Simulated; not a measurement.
# What PBE and r²SCAN cost for Zn5S

The system is a crystal of composition Zn5S. A run at the r²SCAN level (6 atoms, 8×8×6 k mesh) needed 69 s, on 1 thread of an Arm Neoverse V1.

Starting cell: 6 atoms, space group P-4m2, edges of 4.177, 4.177 and 6.165 Å, angles of 90°, 17.93 Å³ per atom. Relaxation of cell and atoms, run with an electronic-structure code. Settings: plane waves to 420 eV with PAW; an 8×8×6 k mesh; no spin polarisation. PBE took 4.2 min on 1 thread of an Arm Neoverse V1. Result: relaxed volume 17.97 Å³/atom, no gap.

Another cell: 6 atoms, space group P-4m2, edges of 4.277, 4.277 and 5.895 Å, angles of 90°, 17.97 Å³ per atom. Single point with forces and stress, run with an electronic-structure code. Settings: plane waves to 500 eV with PAW; an 8×8×6 k mesh; no spin polarisation. r²SCAN took 69 s on 1 thread of an Arm Neoverse V1. Result: no gap, pressure −2.9 GPa, largest force 0.070 eV/Å.

The r²SCAN run was launched with `dft run input.yaml --threads 1 --pin off --max-ram 2560MiB --backend cpu --events-out ev --progress --plain --runs-dir out`.

Times are wall-clock times, each measured once on a host shared with other jobs, which makes it rough. The program was a development build of December 2026, and later builds may differ in speed. Results belong to these settings; their convergence is not shown here.
